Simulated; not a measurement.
BPH6O2: results and run times by method

BPH6O2 has 10 atoms, and is taken here as neutral and with spin multiplicity 1. A geometry optimisation at the PBE0/def2-SVP level (90 basis functions) finished in 47 s, on 2 threads of an Arm Neoverse N1.

Neighbour distances at the start: B–O 1.35 to 1.36 Å, P–H 1.40 to 1.43 Å, O–H 0.96 to 0.97 Å, B–H 1.18 Å. No bond of normal length joins BH3O2 and PH3, which come within 1.93 Å. Geometry optimisation, run with an electronic-structure code. Settings: def2-SVP (90 functions). PBE0 took 47 s on 2 threads of an Arm Neoverse N1. Result: energy −519.77071 hartree, dipole 1.88 D.

Neighbour distances at the start: B–O 1.36 to 1.39 Å, P–H 1.43 to 1.44 Å, O–H 0.97 to 0.98 Å, B–H 1.22 Å. No bond of normal length joins BH3O2 and PH3, which come within 2.22 Å. Geometry optimisation, computed with an electronic-structure code. Settings: def2-SVP (90 functions). PBE took 40 s on 2 threads of an Arm Neoverse V2. Result: energy −519.72815 hartree, dipole 1.03 D.

The PBE0 run was launched with:
    dft run input.yaml --threads 2 --pin off --max-ram 3072MiB --backend cpu --events-out ev --progress --plain --runs-dir out

Times are wall-clock times, each measured once on a shared host, where other jobs can slow it. The times of the program are those of a development build of December 2026. Unless noted, its times include a search for a lower state from other starts. Results belong to these settings; their convergence is not shown here.
